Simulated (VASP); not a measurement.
# What revPBE and r²SCAN cost for Cr4B2O6F2

The system is a disordered cell of composition Cr4B2O6F2. A run at the r²SCAN level (14 atoms, 4×3×3 shifted k mesh) took 51 min in VASP, with 1 MPI rank on an Intel Xeon Platinum 8259CL (Cascade Lake).

Cell: 14 atoms, edges of 5.317, 6.161 and 5.747 Å, angles of 90.7°, 90.7° and 81.9°, 13.31 Å³ per atom. Single points with forces and stress, run with VASP 6.6.1. Settings: plane waves to 520 eV with PAW (B, Cr_pv, F, O); no spin polarisation. Hardware for each run: 1 MPI rank on an Intel Xeon Platinum 8259CL (Cascade Lake).

| Method | k mesh | Gap (eV) | Pressure (GPa) | Largest force (eV/Å) | Wall time | Notes |
| --- | --- | --- | --- | --- | --- | --- |
| revPBE | 4×3×3 | none | −23.4 | 4.757 | 15 min |  |
| r²SCAN | 4×3×3 shifted | none | −28.9 | 4.966 | 51 min | also fields on a grid |

No ratio is drawn from the two times, since the runs differ in settings. The forces show that the atoms are well away from equilibrium. The time of r²SCAN includes a first step with PBE, which took 9.0 min.

Each step of the r²SCAN run was launched with `mpirun -np 1 vasp_std > vasp.out`.

Each time is the wall time of a single run on a host shared with other jobs, which makes it rough. Results belong to these settings; their convergence is not shown here.
